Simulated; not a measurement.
Timings for C2H3O2: PBE, CCSD(T) and more

C2H3O2 (SMILES [O-]C=CO) has 7 atoms, and is taken here with a charge of −1 and with spin multiplicity 1. A run at the CCSD(T)/def2-TZVPPD level (205 basis functions) needed 12 min, on 2 threads of an Arm Neoverse V2.

Neighbour distances: C–O 1.29 to 1.44 Å, C–C 1.37 Å, O–H 1.03 Å, C–H 1.08 to 1.13 Å. The geometry need not be a minimum. Single points with forces, computed with an electronic-structure code. Settings: def2-TZVPPD (205 functions). Each run used 2 threads of an Arm Neoverse V2.

Method     Energy (hartree)  Correlation energy (hartree)  HOMO–LUMO gap (eV)  Wall time  Notes
PBE-D4     −228.30943        –                             –                   2.1 s
r²SCAN-D4  −228.43435        –                             –                   4.0 s
PBE0-D4    −228.30016        –                             3.75                2.8 s
ωB97M-V    −228.47507        –                             –                   8.5 s
CCSD(T)    −228.12689        −0.87479                      –                   12 min     4 frozen orbitals

With matching settings and hardware, r²SCAN-D4 took about 1.9 times as long as PBE-D4, ωB97M-V about 4.0 times and CCSD(T) about 320 times. The highest filled level lies above zero in at least one run, where the extra charge is then held only by the finite basis.

The CCSD(T) run was launched with:
    dft run in.yaml --threads 2 --pin off --events-out ev --progress --plain --max-ram 3481MiB

Each time is the wall time of a single run on a shared host, where other jobs can slow it. The times of the program are those of a development build of December 2026. Unless noted, its times include a search for a lower state from other starts. The results hold for the settings shown, and need not be converged.
